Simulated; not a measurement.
C8H4N2O5W at 3 levels of theory: results, times and hardware

C8H4N2O5W has 20 atoms, and is taken here with a charge of −1 and with spin multiplicity 2. A run at the PBE0-D4/def2-SVP level (262 basis functions) needed 34 s, on 4 threads of an Arm Neoverse V2. Every run below took under a minute.

Neighbour distances include: W–C 2.04 to 2.23 Å, C–O 1.16 to 1.17 Å, C–N 1.37 to 1.39 Å, C–C 1.37 Å. Single points, computed with an electronic-structure code. Settings: def2-SVP (262 functions); unrestricted; no search from other starts; core potential. Hardware for each run: 4 threads of an Arm Neoverse V2.

Method     Energy (hartree)  Wall time  Notes
PBE-D4     −858.74799        23 s       started from an earlier run
r²SCAN-D4  −859.15746        45 s       started from an earlier run
PBE0-D4    −858.64690        34 s

No ratio to PBE-D4 is drawn for r²SCAN-D4 or PBE0-D4, because of different settings or a start from an earlier run. The highest filled level lies above zero in at least one run, where the extra charge is then held only by the finite basis.

The PBE0-D4 run was launched with:
    dft run in.yaml --threads 4 --pin off --events-out ev --progress --plain --max-ram 6963MiB

Each time is the wall time of a single run on a shared host, where other jobs can slow it. The times of the program are those of a development build of December 2026. The results hold for the settings shown, and need not be converged.
